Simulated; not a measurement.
# C2H6BNS: results and run times by method

C2H6BNS (SMILES BN=CSC) has 11 atoms, and is taken here as neutral and with spin multiplicity 1. A run at the CCSD(T)/def2-TZVPP level (250 basis functions) finished in 2.1 min, on 4 threads of an Arm Neoverse V1. Every run below took under five minutes.

Neighbour distances include: C–S 1.75 to 1.79 Å, C–N 1.24 Å, B–N 1.36 Å, C–H 1.09 Å. Single points, computed with an electronic-structure code. Each run used 4 threads of an Arm Neoverse V1.

| Method | Basis | Energy (hartree) | Correlation energy (hartree) | HOMO–LUMO gap (eV) | Dipole (D) | Wall time | Notes |
| --- | --- | --- | --- | --- | --- | --- | --- |
| PBE-D4 | def2-TZVPP (250 functions) | −557.31688 | – | 4.28 | 1.72 | 2.4 s | also forces |
| r²SCAN-D4 | def2-TZVPP (250 functions) | −557.57204 | – | 4.67 | 1.64 | 4.5 s | also forces |
| PBE0-D4 | def2-TZVPP (250 functions) | −557.36234 | – | 6.36 | – | 2.8 s |  |
| ωB97M-V | def2-TZVPP (250 functions) | −557.59289 | – | 10.58 | 1.62 | 11 s | also forces |
| ωB97X-V | def2-TZVPP (250 functions) | −557.58237 | – | 10.82 | – | 7.5 s |  |
| B2PLYP | def2-TZVPP (250 functions) | −557.42277 | – | – | – | 5.5 s | 9 frozen orbitals |
| MP2 | def2-QZVPP (478 functions) | −556.85503 | −0.87224 | – | – | 23 s | 9 frozen orbitals |
| CCSD(T) | def2-TZVPP (250 functions) | −556.86439 | −0.90028 | – | – | 2.1 min | 9 frozen orbitals |

At the same numerical settings on the same kind of machine, r²SCAN-D4/def2-TZVPP took about 1.9 times as long as PBE-D4/def2-TZVPP, and ωB97M-V/def2-TZVPP about 4.5 times. No ratio to PBE-D4/def2-TZVPP is drawn for the other higher levels, since the runs differ in settings.

The CCSD(T)/def2-TZVPP run was launched with `dft run in.yaml --threads 4 --pin off --events-out ev --progress --plain --max-ram 10444MiB`.

Times are wall-clock times, each measured once on a shared host, where other jobs can slow it. The program was a development build of December 2026, and later builds may differ in speed. Unless noted, its times include a search for a lower state from other starts. The results hold for the settings shown, and need not be converged.
